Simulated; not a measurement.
# How long does r²SCAN take for CdS2?

The system is a crystal of composition CdS2. A relaxation of cell and atoms at the r²SCAN+rVV10 level (6 atoms, 6×6×6 k mesh) finished in 88 s, on 2 threads of an Arm Neoverse V2.

Starting cell: 6 atoms, space group I-42d, edges of 5.375 Å, angles of 119.8°, 119.8° and 90.3°, 18.35 Å³ per atom. Relaxation of cell and atoms, run with an electronic-structure code. Further output: fields on a grid. Settings: plane waves to 500 eV with PAW; a 6×6×6 k mesh; no spin polarisation. r²SCAN+rVV10 took 88 s on 2 threads of an Arm Neoverse V2. Result: relaxed volume 19.09 Å³/atom, no gap.

Starting cell: 6 atoms, space group I-42d, edges of 5.703 Å, angles of 121.4°, 121.4° and 87.6°, 21.37 Å³ per atom. Relaxation of cell and atoms, computed with an electronic-structure code. Further output: fields on a grid. Settings: plane waves to 420 eV with PAW; a 6×6×6 k mesh; no spin polarisation. PBEsol took 99 s on 2 threads of an Arm Neoverse V2. Result: relaxed volume 18.35 Å³/atom, no gap.

The r²SCAN+rVV10 run was launched with `dft run input.yaml --threads 2 --pin off --max-ram 2211MiB --backend cpu --events-out ev --progress --plain --runs-dir out`.

Times are wall-clock times, each measured once on a shared host, where other jobs can slow it. The times of the program are those of a development build of December 2026. The results hold for the settings shown, and need not be converged.
